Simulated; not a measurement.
ScPdSi: results and run times by method

The system is a crystal of composition ScPdSi. A relaxation of cell and atoms at the r²SCAN level (12 atoms, 6×10×6 k mesh) finished in 6.3 min, on 4 threads of an Intel Xeon Platinum 8488C (Sapphire Rapids).

Starting cell: 12 atoms, space group Pnma, edges of 6.592, 4.022 and 7.549 Å, angles of 90°, 16.68 Å³ per atom. Relaxations of cell and atoms, run with an electronic-structure code. Settings: a 6×10×6 k mesh; no spin polarisation. Hardware for each run: 4 threads of an Intel Xeon Platinum 8488C (Sapphire Rapids).

Method      Basis        Relaxed volume (Å³/atom)  Gap (eV)  Wall time
PBE-D3(BJ)  PAW, 420 eV  16.02                     none      2.5 min
PBEsol      PAW, 420 eV  16.10                     none      3.0 min
r²SCAN      PAW, 500 eV  16.53                     none      6.3 min

No ratio to PBE-D3(BJ) is drawn for r²SCAN, since the runs differ in settings.

The r²SCAN run was launched with:
    dft run input.yaml --threads 4 --pin off --max-ram 10240MiB --backend cpu --events-out ev --progress --plain --runs-dir out

Each time is the wall time of a single run on a shared host, where other jobs can slow it. The program was a development build of December 2026, and later builds may differ in speed. Results belong to these settings; their convergence is not shown here.
